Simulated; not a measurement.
# MgGeP2 at 5 levels of theory: results, times and hardware

The system is a crystal of composition MgGeP2. A run at the HSE06 level (4 atoms, 6×6×4 k mesh) took 7.6 min, on 2 threads of an Intel Xeon at 2.5 GHz (Skylake/Cascade Lake).

Cell: 4 atoms, space group P3m1, edges of 3.965, 3.965 and 6.636 Å, angles of 90°, 90° and 120°, 22.58 Å³ per atom. Single points with forces and stress, computed with an electronic-structure code. Settings: a 6×6×4 k mesh; no spin polarisation.

| Method | Basis | Gap (eV) | Pressure (GPa) | Largest force (eV/Å) | Wall time | Hardware | Notes |
| --- | --- | --- | --- | --- | --- | --- | --- |
| PBE | PAW, 420 eV | none | 1.6 | 0.223 | 1.4 s | 4 threads, Arm Neoverse V1 |  |
| r²SCAN | PAW, 500 eV | none | 0.0 | 0.005 | 7.5 s | 2 threads, Arm Neoverse V1 |  |
| HSE06 | PAW, 420 eV | none | −0.4 | 0.096 | 7.6 min | 2 threads, Intel Xeon at 2.5 GHz (Skylake/Cascade Lake) | also bands on a path and fields on a grid |
| PBE0 | PAW, 420 eV | none | −0.5 | 0.108 | 5.8 min | 2 threads, Intel Xeon at 2.5 GHz (Skylake/Cascade Lake) |  |

No ratio to PBE is drawn for r²SCAN, HSE06 or PBE0, since the runs differ in hardware or settings.

The starting cell is the same as above. Relaxation of cell and atoms, computed with an electronic-structure code. Settings: plane waves to 420 eV with PAW; a 6×6×2 k mesh; no spin polarisation. HSE06 took 7.2 min on 2 threads of an Intel Xeon at 2.5 GHz (Skylake/Cascade Lake). Result: relaxed volume 22.49 Å³/atom, no gap.

Starting cell: 4 atoms, space group P3m1, edges of 4.002, 4.002 and 6.672 Å, angles of 90°, 90° and 120°, 23.14 Å³ per atom. Relaxations of cell and atoms, computed with an electronic-structure code. Settings: a 6×6×4 k mesh; no spin polarisation. Each run used 2 threads of an Intel Xeon at 2.5 GHz (Skylake/Cascade Lake).

| Method | Basis | Relaxed volume (Å³/atom) | Gap (eV) | Wall time |
| --- | --- | --- | --- | --- |
| LDA | PAW, 420 eV | 21.85 | none | 34 s |
| r²SCAN | PAW, 500 eV | 22.58 | none | 55 s |

No cost ratio is given, since the runs differ in settings.

The HSE06 (single point) run was launched with `dft run input.yaml --threads 2 --pin off --max-ram 2211MiB --backend cpu --events-out ev --progress --plain --runs-dir out`.

Each time is the wall time of a single run on a host shared with other jobs, which makes it rough. The times of the program are those of a development build of December 2026. The 6×6×2 mesh is coarse, and a denser one would cost more. Results belong to these settings; their convergence is not shown here.
